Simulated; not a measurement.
# Timings for CH6FGeNS: PBE, CCSD(T) and more

CH6FGeNS (SMILES N[CH2][GeH]([F])[SH]) has 11 atoms, and is taken here as neutral and with spin multiplicity 1. A run at the CCSD(T)/def2-TZVPP level (267 basis functions) finished in 4.6 s, on one NVIDIA H100 GPU and 2 threads of an AMD EPYC 7R13 (Zen 3). Every run below took under a minute.

Neighbour distances include: Ge–S 2.21 Å, Ge–F 1.75 Å, Ge–C 1.96 Å, C–N 1.45 Å. Single points, run with an electronic-structure code.

| Method | Basis | Energy (hartree) | Correlation energy (hartree) | HOMO–LUMO gap (eV) | Dipole (D) | Wall time | Hardware | Notes |
| --- | --- | --- | --- | --- | --- | --- | --- | --- |
| PBE-D4 | def2-TZVPP (267 functions) | −2670.96952 | – | 5.08 | 3.30 | 4.2 s | 2 threads, AMD EPYC 7R13 (Zen 3) | also forces |
| r²SCAN-D4 | def2-TZVPP (267 functions) | −2671.53662 | – | 5.67 | 3.39 | 7.5 s | 2 threads, AMD EPYC 7R13 (Zen 3) | also forces |
| B3LYP-D4 | def2-TZVPP (267 functions) | −2671.74807 | – | 6.96 | 3.44 | 9.0 s | 2 threads, AMD EPYC 7R13 (Zen 3) | also forces |
| PBE0-D4 | def2-TZVPP (267 functions) | −2671.06541 | – | 7.48 | – | 6.0 s | 2 threads, AMD EPYC 7R13 (Zen 3) |  |
| ωB97M-V | def2-TZVPP (267 functions) | −2671.45667 | – | 11.49 | 3.44 | 19 s | 2 threads, AMD EPYC 7R13 (Zen 3) | also forces |
| B2PLYP | def2-TZVPP (267 functions) | −2671.03640 | – | – | – | 11 s | 2 threads, AMD EPYC 7R13 (Zen 3) | 17 frozen orbitals |
| MP2 | def2-QZVPP (510 functions) | −2669.77184 | −1.40341 | – | – | 6.0 s | 1 × NVIDIA H100 + 2 threads, AMD EPYC 7R13 (Zen 3) | 17 frozen orbitals |
| CCSD(T) | def2-TZVPP (267 functions) | −2669.45671 | −1.15101 | – | – | 4.6 s | 1 × NVIDIA H100 + 2 threads, AMD EPYC 7R13 (Zen 3) | 17 frozen orbitals |

At the same numerical settings on the same kind of machine, r²SCAN-D4/def2-TZVPP took about 1.8 times as long as PBE-D4/def2-TZVPP, and ωB97M-V/def2-TZVPP about 4.4 times. No ratio to PBE-D4/def2-TZVPP is drawn for some of the others, since the runs differ in hardware or settings.

Neighbour distances at the start include: Ge–S 2.24 Å, Ge–F 1.77 Å, Ge–C 1.97 Å, C–N 1.45 Å. Geometry optimisation, run with an electronic-structure code. Settings: def2-TZVP (214 functions). PBE0-D4 took 35 s on one NVIDIA H100 GPU and 2 threads of an AMD EPYC 7R13 (Zen 3). Result: energy −2671.06208 hartree, dipole 3.49 D.

The CCSD(T)/def2-TZVPP run was launched with `dft run in.yaml --threads 2 --pin off --events-out ev --progress --plain --max-ram 22528MiB --backend cuda --devices 0, --max-vram 18GiB`.

Each time is the wall time of a single run on a host shared with other jobs, which makes it rough. Other jobs may have used the GPU too. The program was a development build of December 2026, and later builds may differ in speed. Unless noted, its times include a search for a lower state from other starts. Results belong to these settings; their convergence is not shown here.
